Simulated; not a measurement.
# What PBE and r²SCAN cost for ScBC

The system is a crystal of composition ScBC. A relaxation of cell and atoms at the r²SCAN level (6 atoms, 15×15×6 k mesh) finished in 1.8 min, on 1 thread of an Intel Xeon Platinum 8488C (Sapphire Rapids).

Starting cell: 6 atoms, space group P6_3/mmc, edges of 2.916, 2.916 and 7.316 Å, angles of 90°, 90° and 120°, 8.98 Å³ per atom. Relaxations of cell and atoms, run with an electronic-structure code. Settings: a 15×15×6 k mesh; no spin polarisation.

| Method | Basis | Relaxed volume (Å³/atom) | Gap (eV) | Wall time | Hardware |
| --- | --- | --- | --- | --- | --- |
| PBE | PAW, 420 eV | 8.96 | none | 25 s | 1 thread, Intel Xeon 6975P-C (Granite Rapids) |
| r²SCAN | PAW, 500 eV | 8.93 | none | 1.8 min | 1 thread, Intel Xeon Platinum 8488C (Sapphire Rapids) |

No ratio is drawn from the two times, since the runs differ in hardware and settings.

The r²SCAN run was launched with `dft run input.yaml --threads 1 --pin off --max-ram 2560MiB --backend cpu --events-out ev --progress --plain --runs-dir out`.

Each time is the wall time of a single run on a host shared with other jobs, which makes it rough. The times of the program are those of a development build of December 2026. The results hold for the settings shown, and need not be converged.
